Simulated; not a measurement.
# The cost of calculations on C4H5BF3N

C4H5BF3N (SMILES N#CC(CF)CB(F)F) has 14 atoms, and is taken here as neutral and with spin multiplicity 1. A run at the CCSD(T)/def2-SVP level (151 basis functions) finished in 59 s, on 4 threads of an Arm Neoverse V1. Every run below took under five minutes.

Neighbour distances include: C–F 1.38 Å, B–F 1.32 Å, C–N 1.16 Å, C–C 1.47 to 1.54 Å. Single points, computed with an electronic-structure code. Each one ran with 4 threads of an Arm Neoverse V1.

| Method | Basis | Energy (hartree) | Correlation energy (hartree) | Wall time | Notes |
| --- | --- | --- | --- | --- | --- |
| MP2 | def2-TZVPP (349 functions) | −533.85655 | −1.67304 | 11 s | 9 frozen orbitals |
| CCSD(T) | def2-SVP (151 functions) | −532.94735 | −1.40277 | 59 s | 9 frozen orbitals |

No cost ratio is given, since the runs differ in settings.

Another geometry was used too. Neighbour distances include: C–F 1.37 Å, B–F 1.31 to 1.32 Å, C–N 1.14 Å, C–C 1.45 to 1.54 Å. Single point, computed with an electronic-structure code. Settings: def2-SVP (151 functions); no search from other starts. r²SCAN-D4 took 2.1 s on 4 threads of an Arm Neoverse V1. Result: energy −534.00037 hartree.

The CCSD(T)/def2-SVP run was launched with `dft run input.yaml --threads 4 --pin off --max-ram 7830MiB --events-out events.jsonl --progress --plain --runs-dir runs`.

Times are wall-clock times, each measured once on a shared host, where other jobs can slow it. The times of the program are those of a development build of December 2026. Unless noted, its times include a search for a lower state from other starts. Results belong to these settings; their convergence is not shown here.
